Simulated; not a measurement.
The cost of calculations on C3H6Br

C3H6Br (SMILES CC1C[Br+]1) has 10 atoms, and is taken here with a charge of +1 and with spin multiplicity 1. A run at the CCSD(T)/def2-SVP level (104 basis functions) finished in 16 s, on 1 thread of an Arm Neoverse V2. Every run below took under a minute.

Neighbour distances: C–Br 2.03 to 2.18 Å, C–C 1.46 to 1.48 Å, C–H 1.09 to 1.10 Å. Single points, computed with an electronic-structure code. Each run used 1 thread of an Arm Neoverse V2.

Method   Basis                       Energy (hartree)  Correlation energy (hartree)  HOMO–LUMO gap (eV)  Wall time  Notes
PBE0     def2-TZVPD (222 functions)  −2691.36581       –                             6.63                13 s       also forces
MP2      def2-TZVPP (225 functions)  −2690.02944       −0.77036                      –                   7.8 s      12 frozen orbitals
CCSD(T)  def2-SVP (104 functions)    −2689.50685       −0.69941                      –                   16 s       12 frozen orbitals

No ratio to PBE0/def2-TZVPD is drawn for MP2/def2-TZVPP or CCSD(T)/def2-SVP, since the runs differ in settings.

Another geometry was used too. Neighbour distances: C–Br 1.98 to 2.13 Å, C–C 1.46 to 1.47 Å, C–H 1.09 to 1.10 Å. Single point, run with an electronic-structure code. Settings: def2-SVP (104 functions); no search from other starts. r²SCAN-D4 took 2.8 s on 1 thread of an Arm Neoverse V2. Result: energy −2691.28132 hartree.

The CCSD(T)/def2-SVP run was launched with:
    dft run input.yaml --threads 1 --pin off --max-ram 2610MiB --events-out events.jsonl --progress --plain --runs-dir runs

Each time is the wall time of a single run on a host shared with other jobs, which makes it rough. The times of the program are those of a development build of December 2026. Unless noted, its times include a search for a lower state from other starts. Results belong to these settings; their convergence is not shown here.
